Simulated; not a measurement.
# C19H21N3S3Si2: results and run times by method

C19H21N3S3Si2 has 48 atoms, and is taken here with a charge of +1 and with spin multiplicity 2. A run at the PBE0-D4/def2-TZVP level (993 basis functions) took 26 s, on one NVIDIA H100 GPU and 2 threads of an AMD EPYC 7R13 (Zen 3). Every run below took under a minute.

Neighbour distances include: C–S 1.73 to 1.77 Å, Si–C 1.85 to 1.88 Å, C–N 1.32 to 1.35 Å, C–C 1.23 to 1.44 Å. Single points, run with an electronic-structure code. Settings: def2-TZVP (993 functions); unrestricted; no search from other starts; density fitting. Each run used one NVIDIA H100 GPU and 2 threads of an AMD EPYC 7R13 (Zen 3).
- LDA (started from an earlier run): 10 s; energy −2660.12125 hartree
- PBE-D4 (started from an earlier run): 17 s; energy −2672.73970 hartree
- PBE0-D4: 26 s; energy −2672.92381 hartree

No ratio to PBE-D4 is drawn for PBE0-D4, since the runs differ in settings.

The PBE0-D4 run was launched with `dft run in.yaml --threads 2 --pin off --events-out ev --progress --plain --max-ram 32768MiB --backend cuda --devices 0, --max-vram 18GiB`.

Each time is the wall time of a single run on a shared host, where other jobs can slow it. Other jobs may have used the GPU too. The program was a development build of December 2026, and later builds may differ in speed. Results belong to these settings; their convergence is not shown here.
